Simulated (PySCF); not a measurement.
# How long does PBE0 take for C5H10O2?

C5H10O2 (SMILES COC1CCCO1) has 17 atoms, and is taken here as neutral and with spin multiplicity 1. A TDDFT calculation at the PBE0/def2-SVPD level (226 basis functions) finished in 40 s in PySCF, on 1 thread of an Arm Neoverse V1. Every run below took under a minute.

Neighbour distances: C–O 1.40 to 1.43 Å, C–C 1.53 Å, C–H 1.09 to 1.10 Å. TDDFT calculations with polarisability, computed with PySCF 2.14.0 (with in-house routines). Settings: density fitting. Each one ran with 1 thread of an Arm Neoverse V1.
- PBE0 (def2-SVPD, 226 functions; 6 singlets and 2 triplets; also fields on a grid): 40 s; lowest singlet excitation 7.15 eV, HOMO–LUMO gap 8.29 eV
- mPW1PW91 (pcseg-1, 148 functions; 3 singlets and 5 triplets): 18 s; lowest singlet excitation 7.76 eV, HOMO–LUMO gap 9.01 eV

No ratio is drawn from the two times, since the runs differ in settings.

Times are wall-clock times, each measured once on a host shared with other jobs, which makes it rough. Results belong to these settings; their convergence is not shown here.
